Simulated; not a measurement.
Timings for C3FZn: HF and r²SCAN

C3FZn has 5 atoms, and is taken here with a charge of −1 and with spin multiplicity 1. A run at the r²SCAN-D4/def2-SVPD level (117 basis functions) took 2.2 s, on 2 threads of an Arm Neoverse V2. Every run below took under ten seconds.

Neighbour distances: Zn–C 2.09 to 2.11 Å, C–C 1.29 to 1.38 Å. No bond of normal length joins C3Zn and F, which come within 1.79 Å. Single points, run with an electronic-structure code. Hardware for each run: 2 threads of an Arm Neoverse V2.

Method     Basis                      Energy (hartree)  Wall time  Notes
r²SCAN-D4  def2-SVPD (117 functions)  −1992.83520       2.2 s      no search from other starts
HF         STO-3G (38 functions)      −1967.01129       0.84 s

No cost ratio is given, since the runs differ in settings.

The r²SCAN-D4/def2-SVPD run was launched with:
    dft run input.yaml --threads 2 --pin off --max-ram 4350MiB --events-out events.jsonl --progress --plain --runs-dir runs

Times are wall-clock times, each measured once on a shared host, where other jobs can slow it. The times of the program are those of a development build of December 2026. Unless noted, its times include a search for a lower state from other starts. Results belong to these settings; their convergence is not shown here.
